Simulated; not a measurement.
# How long does r²SCAN take for C4H8O2S?

C4H8O2S (SMILES O=S1CCCCO1) has 15 atoms, and is taken here as neutral and with spin multiplicity 1. A run at the r²SCAN-D4/def2-SVP level (142 basis functions) needed 2.3 s, on 4 threads of an Arm Neoverse V1. Every run below took under ten seconds.

Neighbour distances include: S–O 1.44 to 1.67 Å, C–S 1.88 Å, C–O 1.40 Å, C–C 1.51 to 1.54 Å. Single points, computed with an electronic-structure code. Hardware for each run: 4 threads of an Arm Neoverse V1.

| Method | Basis | Energy (hartree) | Wall time | Notes |
| --- | --- | --- | --- | --- |
| r²SCAN-D4 | def2-SVP (142 functions) | −705.26707 | 2.3 s | no search from other starts |
| HF | STO-3G (47 functions) | −694.96863 | 0.22 s |  |

No cost ratio is given, since the runs differ in settings.

The r²SCAN-D4/def2-SVP run was launched with `dft run input.yaml --threads 4 --pin off --max-ram 7830MiB --events-out events.jsonl --progress --plain --runs-dir runs`.

Times are wall-clock times, each measured once on a host shared with other jobs, which makes it rough. The times of the program are those of a development build of December 2026. Unless noted, its times include a search for a lower state from other starts. Results belong to these settings; their convergence is not shown here.
